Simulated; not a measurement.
# The cost of calculations on Sb7

Sb7 has 7 atoms, and is taken here with a charge of −3 and with spin multiplicity 3, which need not be its ground state. A run at the PBE0-D4/def2-SVP level (182 basis functions) finished in 62 s, on 4 threads of an Intel Xeon at 2.5 GHz. Every run below took under five minutes.

Neighbour distances: Sb–Sb 2.76 to 2.97 Å. Single points, run with an electronic-structure code. Settings: def2-SVP (182 functions); unrestricted; no search from other starts; core potential. Hardware for each run: 4 threads of an Intel Xeon at 2.5 GHz.

| Method | Energy (hartree) | Wall time | Notes |
| --- | --- | --- | --- |
| PBE-D4 | −1681.79157 | 43 s | started from an earlier run |
| r²SCAN-D4 | −1682.44485 | 1.9 min | started from an earlier run |
| PBE0-D4 | −1681.85385 | 62 s |  |

No ratio to PBE-D4 is drawn for r²SCAN-D4 or PBE0-D4, because of different settings or a start from an earlier run. The highest filled level lies above zero in at least one run, where the extra charge is then held only by the finite basis.

The PBE0-D4 run was launched with `dft run in.yaml --threads 4 --pin off --events-out ev --progress --plain --max-ram 4787MiB`.

Each time is the wall time of a single run on a host shared with other jobs, which makes it rough. The times of the program are those of a development build of December 2026. The results hold for the settings shown, and need not be converged.
